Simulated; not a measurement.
# What PBEsol and HSE06 cost for Sr7Hf8O24

The system is a supercell of composition Sr7Hf8O24. A run at the HSE06 level (39 atoms, 1×1×1 shifted k mesh) finished in 24 s, on one NVIDIA H100 GPU and 2 threads of an AMD EPYC 7R13 (Zen 3). Every run below took under a minute.

Cell: 39 atoms, edges of 8.211 Å, angles of 90°, 14.20 Å³ per atom. Single point with forces, populations and analysis of states, computed with an electronic-structure code. Settings: plane waves to 420 eV with PAW; a 1×1×1 shifted k mesh; no spin polarisation; symmetry off. HSE06 took 24 s on one NVIDIA H100 GPU and 2 threads of an AMD EPYC 7R13 (Zen 3). Result: gap 0.38 eV, largest force 0.072 eV/Å.

At one k point in this cell, the results of HSE06 may be off.

Starting cell: 39 atoms, edges of 8.211 Å, angles of 90°, 14.20 Å³ per atom. Its atoms' positions may differ from those above. Relaxation of the atoms, run with an electronic-structure code. Further output: populations. Settings: plane waves to 420 eV with PAW; a 1×1×1 shifted k mesh; no spin polarisation; symmetry off. PBEsol took 18 s on one NVIDIA H100 GPU and 2 threads of an AMD EPYC 7R13 (Zen 3). Result: gap 0.05 eV.

The HSE06 run was launched with `dft run in.yaml --threads 2 --pin off --max-ram 20900MiB --runs-dir r --events-out ev --progress --plain --backend cuda --devices 0, --max-vram 18GiB`.

Each time is the wall time of a single run on a shared host, where other jobs can slow it. Other jobs may have used the GPU too. The times of the program are those of a development build of December 2026. Gaps lie between the cell's highest filled and lowest empty level on the k mesh. The 1×1×1 mesh is coarse, and a denser one would cost more. The results hold for the settings shown, and need not be converged.
